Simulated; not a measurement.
# How long does r²SCAN take for C2H6BeFSi?

C2H6BeFSi (SMILES [BeH][Si](F)CC) has 11 atoms, and is taken here as neutral and with spin multiplicity 2. A run at the r²SCAN-D4/def2-SVP level (99 basis functions) needed 2.9 s, on 2 threads of an Arm Neoverse V1. Every run below took under ten seconds.

Neighbour distances include: Si–F 1.65 Å, Si–C 1.91 Å, Be–Si 2.08 Å, C–C 1.52 Å. Single points, computed with an electronic-structure code. Settings: unrestricted. Each run used 2 threads of an Arm Neoverse V1.
- r²SCAN-D4 (def2-SVP, 99 functions; no search from other starts): 2.9 s; energy −483.51907 hartree
- HF (STO-3G, 35 functions): 0.18 s; energy −476.36040 hartree

No cost ratio is given, since the runs differ in settings.

The r²SCAN-D4/def2-SVP run was launched with `dft run input.yaml --threads 2 --pin off --max-ram 4350MiB --events-out events.jsonl --progress --plain --runs-dir runs`.

Each time is the wall time of a single run on a shared host, where other jobs can slow it. The times of the program are those of a development build of December 2026. Unless noted, its times include a search for a lower state from other starts. Results belong to these settings; their convergence is not shown here.
